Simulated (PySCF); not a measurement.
# C4H11ClOSi: results and run times by method

C4H11ClOSi (SMILES CCCO[SiH2]CCl) has 18 atoms, and is taken here as neutral and with spin multiplicity 1. An NMR calculation at the PBE0/pcSseg-1 level (188 basis functions) needed 34 s in PySCF, on 1 thread of an Intel Xeon Platinum 8488C (Sapphire Rapids). Every run below took under a minute.

Neighbour distances include: C–Cl 1.78 Å, Si–O 1.61 Å, Si–C 1.90 Å, C–O 1.40 Å. NMR calculations, computed with PySCF 2.14.0 (with in-house routines). Settings: density fitting. Each one ran with 1 thread of an Intel Xeon Platinum 8488C (Sapphire Rapids).

| Method | Basis | Mean C shielding (ppm) | Mean H shielding (ppm) | HOMO–LUMO gap (eV) | Wall time | Notes |
| --- | --- | --- | --- | --- | --- | --- |
| PBE | 6-311G** (208 functions) | 150.1 | 29.19 | 6.06 | 39 s |  |
| PBE0 | pcSseg-1 (188 functions) | 151.9 | 29.05 | 8.49 | 34 s | also field gradients and fields on a grid |

No ratio is drawn from the two times, since the runs differ in settings.

Each time is the wall time of a single run on a host shared with other jobs, which makes it rough. The results hold for the settings shown, and need not be converged.
